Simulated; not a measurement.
# Timings for LiBe31S32: PBEsol and HSE06

The system is a supercell of composition LiBe31S32 with a charge of +1 per cell. A run at the HSE06 level (64 atoms, 1×1×1 shifted k mesh) took 16 s, on one NVIDIA GB200 GPU and 8 threads of an Arm Neoverse V2.

Cell: 64 atoms, edges of 9.676 Å, angles of 90°, 14.15 Å³ per atom. Single point with forces, populations and analysis of states, run with an electronic-structure code. Settings: plane waves to 420 eV with PAW; a 1×1×1 shifted k mesh; spin-polarised; symmetry off. HSE06 took 16 s on one NVIDIA GB200 GPU and 8 threads of an Arm Neoverse V2. Result: largest force 0.185 eV/Å.

At one k point in this cell, the results of HSE06 may be off.

Starting cell: 64 atoms, edges of 9.676 Å, angles of 90°, 14.15 Å³ per atom. Its atoms' positions may differ from those above. Relaxation of the atoms, computed with an electronic-structure code. Further output: populations. Settings: plane waves to 420 eV with PAW; a 1×1×1 shifted k mesh; spin-polarised; symmetry off. PBEsol took 6.5 s on one NVIDIA GB200 GPU and 8 threads of an Arm Neoverse V2. Result: gap 0.12 eV, net moment 1.99 μB.

The HSE06 run was launched with `dft run in.yaml --threads 8 --pin off --max-ram 118750MiB --runs-dir r --events-out ev --progress --plain --backend cuda --devices 0, --max-vram 170GiB`.

Each time is the wall time of a single run on a shared host, where other jobs can slow it. Other jobs may have used the GPU too. The times of the program are those of a development build of December 2026. With spin, its times can include a search for a lower state. Gaps lie between the cell's highest filled and lowest empty level on the k mesh. Results belong to these settings; their convergence is not shown here.
